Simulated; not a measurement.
# Al2H2Cl at 6 levels of theory: results, times and hardware

Al2H2Cl has 5 atoms, and is taken here as neutral and with spin multiplicity 2. A run at the CCSD(T)/def2-TZVPP level (154 basis functions) took 40 s, on 2 threads of an Arm Neoverse V2. Every run below took under a minute.

Neighbour distances: Al–Cl 2.42 Å, Al–Al 2.89 Å, H–H 0.75 Å. No bond of normal length joins Al2Cl and H2, which come within 3.21 Å. Single points, computed with an electronic-structure code. Settings: def2-TZVPP (154 functions); unrestricted. Each one ran with 2 threads of an Arm Neoverse V2.
- PBE-D4: 3.4 s; energy −945.82144 hartree
- r²SCAN-D4: 12 s; energy −946.18414 hartree
- B3LYP-D4: 4.5 s; energy −946.34879 hartree
- PBE0-D4: 5.5 s; energy −945.89844 hartree
- ωB97M-V: 16 s; energy −946.21541 hartree
- CCSD(T) (15 frozen orbitals): 40 s; energy −944.90730 hartree, correlation energy −0.38849 hartree

No ratio to PBE-D4 is drawn for the higher levels, because of different settings or searches for a lower state.

The CCSD(T) run was launched with `dft run in.yaml --threads 2 --pin off --events-out ev --progress --plain --max-ram 4352MiB`.

Times are wall-clock times, each measured once on a host shared with other jobs, which makes it rough. The times of the program are those of a development build of December 2026. Unless noted, its times include a search for a lower state from other starts. The results hold for the settings shown, and need not be converged.
